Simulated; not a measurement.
# Mg5Zn27O32 at 2 levels of theory: results, times and hardware

The system is a periodic cell of composition Mg5Zn27O32. A run at the HSE06 level (64 atoms, 1×1×1 shifted k mesh) needed 24 s, on one NVIDIA GB300 GPU and 8 threads of an Arm Neoverse V2. Every run below took under a minute.

Cell: 64 atoms, space group P1, edges of 8.514 Å, angles of 90°, 9.64 Å³ per atom. Single points with forces, populations and analysis of states, computed with an electronic-structure code. Settings: plane waves to 420 eV with PAW; a 1×1×1 shifted k mesh; no spin polarisation. Each one ran with one NVIDIA GB300 GPU and 8 threads of an Arm Neoverse V2.

| Method | Gap (eV) | Largest force (eV/Å) | Wall time |
| --- | --- | --- | --- |
| PBE | 4.23 | 1.920 | 2.8 s |
| HSE06 | 6.04 | 1.890 | 24 s |

No ratio is drawn from the two times, because of a GPU on a shared host. The gap is 1.81 eV wider with HSE06 than with PBE. The forces show that the atoms are well away from equilibrium.

Each time is the wall time of a single run on a shared host, where other jobs can slow it. Other jobs may have used the GPU too. The times of the program are those of a development build of December 2026. Gaps are read on the k mesh, which can miss the band edges. The 1×1×1 mesh is coarse, and a denser one would cost more. Results belong to these settings; their convergence is not shown here.
